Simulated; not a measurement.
# C4H9Cu at 2 levels of theory: results, times and hardware

C4H9Cu (SMILES CC[CH](C)[Cu]) has 14 atoms, and is taken here as neutral and with spin multiplicity 1. A run at the r²SCAN-D4/def2-SVP level (132 basis functions) finished in 3.3 s, on 2 threads of an Intel Xeon Platinum 8259CL (Cascade Lake). Every run below took under ten seconds.

Neighbour distances: Cu–C 1.98 Å, C–C 1.52 to 1.54 Å, C–H 1.09 to 1.10 Å. Single points, run with an electronic-structure code. Each run used 2 threads of an Intel Xeon Platinum 8259CL (Cascade Lake).
- r²SCAN-D4 (def2-SVP, 132 functions; no search from other starts): 3.3 s; energy −1797.86124 hartree
- HF (STO-3G, 47 functions): 3.3 s; energy −1775.16637 hartree

No ratio is drawn from the two times, since the runs differ in settings.

The r²SCAN-D4/def2-SVP run was launched with `dft run input.yaml --threads 2 --pin off --max-ram 4350MiB --events-out events.jsonl --progress --plain --runs-dir runs`.

Times are wall-clock times, each measured once on a host shared with other jobs, which makes it rough. The times of the program are those of a development build of December 2026. Unless noted, its times include a search for a lower state from other starts. The results hold for the settings shown, and need not be converged.
